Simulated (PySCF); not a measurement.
How long does CAM-B3LYP take for C7H11GdO2?

C7H11GdO2 has 21 atoms, and is taken here with a charge of −1 and with spin multiplicity 1. A run at the CAM-B3LYP level (212 basis functions) took 29 s in PySCF, on 4 threads of an Arm Neoverse V1, building on an earlier run. Every run below took under a minute.

Neighbour distances include: Gd–O 2.25 Å, Gd–C 2.95 to 2.96 Å, C–O 1.35 Å, C–C 1.41 to 1.42 Å. Single points with forces, computed with PySCF 2.14.0. Settings: Gd lcecp-0-SVP with ECP54, C def2-SVP, H def2-SVP, O def2-SVP (212 functions); density fitting; 8 f electrons in the core, outside the multiplicity; started from an earlier run. Each one ran with 4 threads of an Arm Neoverse V1.

Method     Energy (hartree)  HOMO–LUMO gap (eV)  Wall time
HF         −450.50076        8.64                10 s
CAM-B3LYP  −453.28251        6.75                29 s

No ratio is drawn from the two times, because of a start from an earlier run.

The CAM-B3LYP run was launched with:
    OMP_NUM_THREADS=4 python run.py

Times are wall-clock times, each measured once on a host shared with other jobs, which makes it rough. The results hold for the settings shown, and need not be converged.
